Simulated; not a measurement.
# Timings for C2H7BrSi3: r²SCAN, CCSD(T) and more

C2H7BrSi3 (SMILES C#C[Si]([SiH3])([SiH3])Br) has 13 atoms, and is taken here as neutral and with spin multiplicity 1. A run at the CCSD(T)/def2-SVP level (149 basis functions) finished in 75 s, on 2 threads of an Intel Xeon at 2.5 GHz (Skylake/Cascade Lake). Every run below took under five minutes.

Neighbour distances include: Si–Br 2.27 Å, Si–Si 2.35 Å, Si–C 1.83 Å, C–C 1.23 Å. Single points, run with an electronic-structure code. Hardware for each run: 2 threads of an Intel Xeon at 2.5 GHz (Skylake/Cascade Lake).

| Method | Basis | Energy (hartree) | Correlation energy (hartree) | Wall time | Notes |
| --- | --- | --- | --- | --- | --- |
| MP2 | def2-TZVPP (334 functions) | −3520.02260 | −0.94580 | 44 s | 26 frozen orbitals |
| CCSD(T) | def2-SVP (149 functions) | −3519.23502 | −0.87042 | 75 s | 26 frozen orbitals |

No ratio is drawn from the two times, since the runs differ in settings.

Another geometry was used too. Neighbour distances include: Si–Br 2.30 Å, Si–Si 2.33 Å, Si–C 1.86 Å, C–C 1.20 Å. Single point, computed with an electronic-structure code. Settings: def2-SVP (149 functions); no search from other starts. r²SCAN-D4 took 6.0 s on 2 threads of an Intel Xeon at 2.5 GHz (Skylake/Cascade Lake). Result: energy −3522.25137 hartree, HOMO–LUMO gap 4.78 eV.

The CCSD(T)/def2-SVP run was launched with `dft run input.yaml --threads 2 --pin off --max-ram 5220MiB --events-out events.jsonl --progress --plain --runs-dir runs`.

Each time is the wall time of a single run on a host shared with other jobs, which makes it rough. The program was a development build of December 2026, and later builds may differ in speed. Unless noted, its times include a search for a lower state from other starts. Results belong to these settings; their convergence is not shown here.
